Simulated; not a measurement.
# C3H11BO: results and run times by method

C3H11BO (SMILES [BH3-][OH+]C(C)C) has 16 atoms, and is taken here as neutral and with spin multiplicity 1. A run at the r²SCAN-D4/def2-SVP level (125 basis functions) took 2.8 s, on 2 threads of an Arm Neoverse V2. Every run below took under ten seconds.

Neighbour distances include: C–O 1.44 Å, B–O 1.68 Å, C–C 1.52 Å, O–H 0.96 Å. Single points, run with an electronic-structure code. Each one ran with 2 threads of an Arm Neoverse V2.

| Method | Basis | Energy (hartree) | HOMO–LUMO gap (eV) | Wall time | Notes |
| --- | --- | --- | --- | --- | --- |
| r²SCAN-D4 | def2-SVP (125 functions) | −220.68494 | 7.08 | 2.8 s | no search from other starts |
| HF | STO-3G (36 functions) | −216.84345 | – | 0.20 s |  |

No cost ratio is given, since the runs differ in settings.

The r²SCAN-D4/def2-SVP run was launched with `dft run input.yaml --threads 2 --pin off --max-ram 5220MiB --events-out events.jsonl --progress --plain --runs-dir runs`.

Times are wall-clock times, each measured once on a shared host, where other jobs can slow it. The times of the program are those of a development build of December 2026. Unless noted, its times include a search for a lower state from other starts. Results belong to these settings; their convergence is not shown here.
